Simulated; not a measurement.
Timings for CH4OSZn: HF and r²SCAN

CH4OSZn (SMILES CS[O][ZnH]) has 8 atoms, and is taken here as neutral and with spin multiplicity 1. A run at the r²SCAN-D4/def2-SVP level (97 basis functions) took 2.1 s, on 2 threads of an Arm Neoverse V1. Every run below took under ten seconds.

Neighbour distances include: Zn–O 1.74 Å, S–O 1.62 Å, C–S 1.81 Å, Zn–H 1.47 Å. Single points, computed with an electronic-structure code. Each run used 2 threads of an Arm Neoverse V1.

Method     Basis                    Energy (hartree)  Wall time  Notes
r²SCAN-D4  def2-SVP (97 functions)  −2292.70441       2.1 s      no search from other starts
HF         STO-3G (41 functions)    −2263.99926       0.62 s

No cost ratio is given, since the runs differ in settings.

The r²SCAN-D4/def2-SVP run was launched with:
    dft run input.yaml --threads 2 --pin off --max-ram 4350MiB --events-out events.jsonl --progress --plain --runs-dir runs

Times are wall-clock times, each measured once on a host shared with other jobs, which makes it rough. The program was a development build of December 2026, and later builds may differ in speed. Unless noted, its times include a search for a lower state from other starts. Results belong to these settings; their convergence is not shown here.
